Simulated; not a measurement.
# Timings for C3H7Br: MP2 and CCSD(T)

C3H7Br (SMILES C[CH]C.[Br]) has 11 atoms, and is taken here as neutral and with spin multiplicity 3, which need not be its ground state. A run at the CCSD(T)/def2-SVP level (109 basis functions) finished in 39 s, on 2 threads of an Intel Xeon Platinum 8488C (Sapphire Rapids). Every run below took under a minute.

Neighbour distances: C–C 1.48 to 1.49 Å, C–H 1.11 to 1.16 Å. No bond of normal length joins C3H7 and Br, which come within 2.01 Å. Single points, computed with an electronic-structure code. Settings: unrestricted. Each one ran with 2 threads of an Intel Xeon Platinum 8488C (Sapphire Rapids).
- MP2 (def2-TZVPP, 239 functions; 12 frozen orbitals): 25 s; energy −2690.82227 hartree, correlation energy −0.76371 hartree
- CCSD(T) (def2-SVP, 109 functions; 12 frozen orbitals): 39 s; energy −2690.31656 hartree, correlation energy −0.69998 hartree

No ratio is drawn from the two times, since the runs differ in settings.

The CCSD(T)/def2-SVP run was launched with `dft run input.yaml --threads 2 --pin off --max-ram 5220MiB --events-out events.jsonl --progress --plain --runs-dir runs`.

Times are wall-clock times, each measured once on a shared host, where other jobs can slow it. The times of the program are those of a development build of December 2026. Unless noted, its times include a search for a lower state from other starts. The results hold for the settings shown, and need not be converged.
